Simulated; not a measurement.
# The cost of calculations on SnHClF

SnHClF (SMILES [F][SnH+][Cl]) has 4 atoms, and is taken here with a charge of +1 and with spin multiplicity 1. A run at the CCSD(T)/def2-TZVPP level (137 basis functions) finished in 10 s, on 2 threads of an AMD EPYC 7R43 (Zen 3).

Neighbour distances: Sn–Cl 2.21 Å, Sn–F 1.86 Å, Sn–H 1.68 Å. Single points, run with an electronic-structure code. Settings: def2-TZVPP (137 functions); core potential. Each one ran with 2 threads of an AMD EPYC 7R43 (Zen 3).
- PBE-D4: 1.1 s; energy −774.45803 hartree
- r²SCAN-D4: 2.4 s; energy −774.74674 hartree
- B3LYP-D4: 1.8 s; energy −774.82599 hartree
- PBE0-D4: 1.7 s; energy −774.49669 hartree, HOMO–LUMO gap 6.66 eV
- ωB97M-V: 4.6 s; energy −774.64058 hartree
- CCSD(T) (10 frozen orbitals): 10 s; energy −773.45540 hartree, correlation energy −0.76940 hartree

At the same numerical settings on the same kind of machine, r²SCAN-D4 took about 2.1 times as long as PBE-D4, ωB97M-V about 4.0 times and CCSD(T) about 8.7 times.

The CCSD(T) run was launched with `dft run in.yaml --threads 2 --pin off --events-out ev --progress --plain --max-ram 4352MiB`.

Each time is the wall time of a single run on a shared host, where other jobs can slow it. The times of the program are those of a development build of December 2026. Unless noted, its times include a search for a lower state from other starts. Results belong to these settings; their convergence is not shown here.
